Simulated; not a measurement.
# The cost of calculations on ZrNH4Cl2F

ZrNH4Cl2F has 9 atoms, and is taken here as neutral and with spin multiplicity 1. A geometry optimisation at the B3LYP-D4/def2-SVP level (115 basis functions) took 2.6 min, on 2 threads of an Arm Neoverse V1. Every run below took under five minutes.

Neighbour distances at the start include: Zr–Cl 2.36 Å, Zr–F 1.90 Å, Zr–N 2.01 Å, Zr–H 1.86 Å. No bond of normal length joins ZrNH3ClF and HCl, which come within 1.86 Å. Geometry optimisation, run with an electronic-structure code. Settings: def2-SVP (115 functions); core potential. B3LYP-D4 took 2.6 min on 2 threads of an Arm Neoverse V1. Result: energy −1124.36786 hartree, dipole 3.13 D.

Neighbour distances at the start include: Zr–Cl 2.36 Å, Zr–F 1.90 Å, Zr–N 2.00 Å, Zr–H 1.86 Å. No bond of normal length joins ZrNH3ClF and HCl, which come within 1.85 Å. Geometry optimisation, computed with an electronic-structure code. Settings: def2-SVP (115 functions); core potential. PBE-D4 took 1.9 min on 2 threads of an Arm Neoverse V1. Result: energy −1123.78421 hartree, dipole 3.12 D.

The B3LYP-D4 run was launched with `dft run input.yaml --threads 2 --pin off --max-ram 3072MiB --backend cpu --events-out ev --progress --plain --runs-dir out`.

Times are wall-clock times, each measured once on a host shared with other jobs, which makes it rough. The times of the program are those of a development build of December 2026. Unless noted, its times include a search for a lower state from other starts. Results belong to these settings; their convergence is not shown here.
